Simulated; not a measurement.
# ZrNH3Cl2F2 at 2 levels of theory: results, times and hardware

ZrNH3Cl2F2 has 9 atoms, and is taken here as neutral and with spin multiplicity 1. A geometry optimisation at the B3LYP-D4/def2-SVP level (124 basis functions) needed 2.5 min, on 4 threads of an Arm Neoverse N1. Every run below took under five minutes.

Neighbour distances at the start include: Zr–Cl 2.35 Å, Zr–F 1.89 Å, Zr–N 2.15 Å, F–H 0.93 Å. No bond of normal length joins ZrNH2Cl2F and HF, which come within 2.25 Å. Geometry optimisation, run with an electronic-structure code. Settings: def2-SVP (124 functions); core potential. B3LYP-D4 took 2.5 min on 4 threads of an Arm Neoverse N1. Result: energy −1223.64020 hartree, dipole 5.70 D.

Neighbour distances at the start include: Zr–Cl 2.34 Å, Zr–F 1.90 Å, Zr–N 2.16 Å, F–H 0.93 Å. No bond of normal length joins ZrNH2Cl2F and HF, which come within 2.25 Å. Geometry optimisation, run with an electronic-structure code. Settings: def2-SVP (124 functions); core potential. PBE-D4 took 33 s on 4 threads of an Arm Neoverse V2. Result: energy −1222.97016 hartree, dipole 5.47 D.

The B3LYP-D4 run was launched with `dft run input.yaml --threads 4 --pin off --max-ram 5120MiB --backend cpu --events-out ev --progress --plain --runs-dir out`.

Each time is the wall time of a single run on a host shared with other jobs, which makes it rough. The times of the program are those of a development build of December 2026. Unless noted, its times include a search for a lower state from other starts. Results belong to these settings; their convergence is not shown here.
